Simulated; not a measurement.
# How long does CCSD(T) take for C6H7BrO?

C6H7BrO (SMILES OC1C=CC=C(Br)C1) has 15 atoms, and is taken here as neutral and with spin multiplicity 1. A run at the CCSD(T)/def2-SVP level (165 basis functions) finished in 93 s, on 4 threads of an Arm Neoverse V1.

Neighbour distances include: C–Br 1.91 Å, C–O 1.41 Å, C–C 1.34 to 1.54 Å, O–H 0.97 Å. Single points, run with an electronic-structure code. Each run used 4 threads of an Arm Neoverse V1.
- MP2 (def2-TZVPP, 363 functions; 16 frozen orbitals): 22 s; energy −2880.11678 hartree, correlation energy −1.48061 hartree
- CCSD(T) (def2-SVP, 165 functions; 16 frozen orbitals): 93 s; energy −2879.28411 hartree, correlation energy −1.30942 hartree

No cost ratio is given, since the runs differ in settings.

Another geometry was used too. Neighbour distances include: C–Br 1.90 Å, C–O 1.41 Å, C–C 1.33 to 1.54 Å, O–H 0.96 Å. Single point, computed with an electronic-structure code. Settings: def2-SVP (165 functions); no search from other starts. r²SCAN-D4 took 2.9 s on 4 threads of an Arm Neoverse V1. Result: energy −2881.47000 hartree.

The CCSD(T)/def2-SVP run was launched with `dft run input.yaml --threads 4 --pin off --max-ram 7830MiB --events-out events.jsonl --progress --plain --runs-dir runs`.

Times are wall-clock times, each measured once on a host shared with other jobs, which makes it rough. The times of the program are those of a development build of December 2026. Unless noted, its times include a search for a lower state from other starts. The results hold for the settings shown, and need not be converged.
